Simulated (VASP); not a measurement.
# DyO: results and run times by method

The system is a crystal of composition DyO. A run at the r²SCAN+U level (4 atoms, 7×7×7 k mesh) took 83 min in VASP, with 1 MPI rank on an Intel Xeon.

Cell: 2 atoms, space group Pm-3m, edges of 2.771 Å, angles of 90°, 10.63 Å³ per atom. Single points, run with VASP 6.6.1. Settings: plane waves to 600 eV with PAW (Dy, O).

| Method | k mesh | Gap (eV) | Pressure (GPa) | Net moment (μB) | Wall time | Hardware | Notes |
| --- | --- | --- | --- | --- | --- | --- | --- |
| LDA+U | 7×7×7 | none | 23.7 | – | 16 s | 1 MPI rank, Intel Xeon Platinum 8481C (Sapphire Rapids) | U = 1 eV on Dy; no spin polarisation |
| PBE | 10×10×10 | none | 48.0 | 4.48 | 2.7 min | 1 MPI rank, Intel Xeon Platinum 8259CL (Cascade Lake) | spin-polarised; also populations |

No ratio is drawn from the two times, since the runs differ in hardware and settings.

Another cell: 4 atoms, space group Pm-3m, edges of 2.771, 3.918 and 5.541 Å, angles of 45°, 90° and 90°, 10.63 Å³ per atom. Single point with populations, run with VASP 6.6.1. Settings: plane waves to 800 eV with PAW (Dy, O); a 7×7×7 k mesh; spin-polarised. r²SCAN+U (U = 2 eV on Dy) took 83 min with 1 MPI rank on an Intel Xeon. Result: no gap, pressure 45.2 GPa.

The time of r²SCAN+U includes a first step with PBE, which took 50 min.

Each step of the r²SCAN+U run was launched with `mpirun -np 1 vasp_std > vasp.out`.

Times are wall-clock times, each measured once on a shared host, where other jobs can slow it. Some runs may not have reached the lowest state. Results belong to these settings; their convergence is not shown here.
